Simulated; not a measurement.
# C3H6FeN3O3: results and run times by method

C3H6FeN3O3 has 16 atoms, and is taken here with a charge of −1 and with spin multiplicity 3, which need not be its ground state. A run at the MP2/def2-SVPD level (271 basis functions) took 38 s, on 4 threads of an Intel Xeon 6975P-C (Granite Rapids), building on an earlier run. Every run below took under five minutes.

Neighbour distances: Fe–O 2.07 to 2.45 Å, Fe–C 1.95 to 1.96 Å, C–N 1.17 Å, O–H 0.96 to 0.97 Å. No bond of normal length joins C3H4FeN3O2 and H2O, which come within 2.27 Å. Single points, run with an electronic-structure code. Settings: unrestricted; no search from other starts; started from an earlier run. Each one ran with 4 threads of an Intel Xeon 6975P-C (Granite Rapids).

| Method | Basis | Energy (hartree) | Correlation energy (hartree) | Wall time | Notes |
| --- | --- | --- | --- | --- | --- |
| BLYP-D4 | def2-TZVPD (444 functions) | −1771.92297 | – | 28 s |  |
| PBE-D4 | def2-TZVPD (444 functions) | −1771.13514 | – | 24 s |  |
| r²SCAN-D4 | def2-TZVPD (444 functions) | −1771.63722 | – | 47 s |  |
| HF | def2-TZVPD (444 functions) | −1767.73032 | – | 3.7 min |  |
| LC-ωPBE | def2-TZVPD (444 functions) | −1771.37815 | – | 48 s |  |
| PBE0-D4 | def2-TZVPD (444 functions) | −1771.11222 | – | 2.2 min |  |
| r²SCANh-D4 | def2-TZVPD (444 functions) | −1771.57848 | – | 2.5 min |  |
| MP2 | def2-SVPD (271 functions) | −1768.87729 | −1.88580 | 38 s | 14 frozen orbitals |

No ratio to PBE-D4/def2-TZVPD is drawn for the higher levels, because of different settings or a start from an earlier run.

The MP2/def2-SVPD run was launched with `dft run in.yaml --threads 4 --pin off --events-out ev --progress --plain --max-ram 8704MiB`.

Each time is the wall time of a single run on a shared host, where other jobs can slow it. The program was a development build of December 2026, and later builds may differ in speed. The results hold for the settings shown, and need not be converged.
